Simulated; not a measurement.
# The cost of calculations on CH2SeSi

CH2SeSi has 5 atoms, and is taken here as neutral and with spin multiplicity 1. A run at the CCSD(T)/def2-TZVPP level (149 basis functions) took 8.0 s, on 2 threads of an AMD EPYC 9R45 (Zen 5).

Neighbour distances: Si–Se 2.06 Å, Si–C 1.68 Å, C–H 1.08 Å. Single points, run with an electronic-structure code. Settings: def2-TZVPP (149 functions). Each run used 2 threads of an AMD EPYC 9R45 (Zen 5).
- PBE-D4: 0.60 s; energy −2729.78482 hartree
- r²SCAN-D4: 1.1 s; energy −2730.27826 hartree
- B3LYP-D4: 0.85 s; energy −2730.40117 hartree
- PBE0-D4: 0.85 s; energy −2729.88570 hartree, HOMO–LUMO gap 4.42 eV
- ωB97M-V: 2.5 s; energy −2730.16369 hartree
- CCSD(T) (15 frozen orbitals): 8.0 s; energy −2728.36633 hartree, correlation energy −0.58134 hartree

On like hardware and at like settings, ωB97M-V took about 2.3 times as long as r²SCAN-D4, and CCSD(T) about 7.3 times. No ratio to r²SCAN-D4 is drawn for B3LYP-D4 or PBE0-D4, because of a very short run.

The CCSD(T) run was launched with `dft run in.yaml --threads 2 --pin off --events-out ev --progress --plain --max-ram 4352MiB`.

Each time is the wall time of a single run on a shared host, where other jobs can slow it. The times of the program are those of a development build of December 2026. Unless noted, its times include a search for a lower state from other starts. The results hold for the settings shown, and need not be converged.
